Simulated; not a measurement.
Timings for NaSbTe2: PBE, G₀W₀@PBE and more

The system is a crystal of composition NaSbTe2. A run at the G₀W₀@PBE level (4 atoms, 4×4×4 k mesh) took 19 min, on 2 threads of an Arm Neoverse V2.

Cell: 4 atoms, space group R-3m, edges of 8.040 Å, angles of 32°, 32.38 Å³ per atom. Single points, computed with an electronic-structure code. Settings: a 9×9×9 k mesh; no spin polarisation. Each run used 1 thread of an Arm Neoverse V2.

Method  Basis        Gap (eV)  Pressure (GPa)  Largest force (eV/Å)  Wall time  Notes
PBE     PAW, 420 eV  0.72      0.0             0.000                 1.7 min    also forces, stress, bands on a path, DOS, Bader charges and populations
PBEsol  PAW, 420 eV  0.67      −1.7            0.182                 1.7 min    also forces, stress, bands on a path, DOS, Bader charges, populations and fields on a grid
r²SCAN  PAW, 500 eV  0.98      –               –                     37 s       started from an earlier run; also analysis of states

No ratio to PBE is drawn for r²SCAN, since the runs differ in settings.

Another cell: 4 atoms, space group R-3m, edges of 7.981 Å, angles of 32°, 31.80 Å³ per atom. Single point, run with an electronic-structure code. Settings: plane waves to 420 eV with PAW; a 4×4×4 k mesh; no spin polarisation. G₀W₀@PBE (478 empty bands; screening to 140 eV; contour deformation) took 19 min on 2 threads of an Arm Neoverse V2. Result: gap 1.21 eV.

The 1.21 eV of G₀W₀@PBE is a quasiparticle gap; its starting point has 0.80 eV.

The G₀W₀@PBE run was launched with:
    dft run input.yaml --threads 2 --pin off --max-ram 3686MiB --backend cpu --events-out ev --progress --plain --runs-dir out

Times are wall-clock times, each measured once on a shared host, where other jobs can slow it. The times of the program are those of a development build of December 2026. Gaps are read on the k mesh, which can miss the band edges. The results hold for the settings shown, and need not be converged.
